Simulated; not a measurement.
# How long does CCSD(T) take for CH4AlClZn?

CH4AlClZn has 8 atoms, and is taken here as neutral and with spin multiplicity 1. A run at the CCSD(T)/def2-SVP level (101 basis functions) took 26 s, on 1 thread of an Intel Xeon at 2.5 GHz (Skylake/Cascade Lake). Every run below took under a minute.

Neighbour distances include: Zn–Al 2.63 Å, Al–Cl 2.16 Å, Al–C 1.97 Å, Al–H 1.59 Å. Single points, computed with an electronic-structure code. Each one ran with 1 thread of an Intel Xeon at 2.5 GHz (Skylake/Cascade Lake).
- PBE0 (def2-TZVPD, 213 functions; also forces): 31 s; energy −2522.07920 hartree, HOMO–LUMO gap 5.14 eV, dipole 3.64 D
- MP2 (def2-TZVPP, 235 functions; 16 frozen orbitals): 26 s; energy −2520.80528 hartree, correlation energy −1.28423 hartree
- CCSD(T) (def2-SVP, 101 functions; 16 frozen orbitals): 26 s; energy −2519.73931 hartree, correlation energy −0.74915 hartree

No ratio to PBE0/def2-TZVPD is drawn for MP2/def2-TZVPP or CCSD(T)/def2-SVP, since the runs differ in settings.

Another geometry was used too. Neighbour distances include: Zn–Al 2.52 Å, Al–Cl 2.06 Å, Al–C 1.99 Å, Al–H 1.56 Å. Single point, run with an electronic-structure code. Settings: def2-SVP (101 functions); no search from other starts. r²SCAN-D4 took 6.6 s on 1 thread of an Intel Xeon at 2.5 GHz (Skylake/Cascade Lake). Result: energy −2521.98723 hartree.

The CCSD(T)/def2-SVP run was launched with `dft run input.yaml --threads 1 --pin off --max-ram 2610MiB --events-out events.jsonl --progress --plain --runs-dir runs`.

Each time is the wall time of a single run on a host shared with other jobs, which makes it rough. The program was a development build of December 2026, and later builds may differ in speed. Unless noted, its times include a search for a lower state from other starts. Results belong to these settings; their convergence is not shown here.
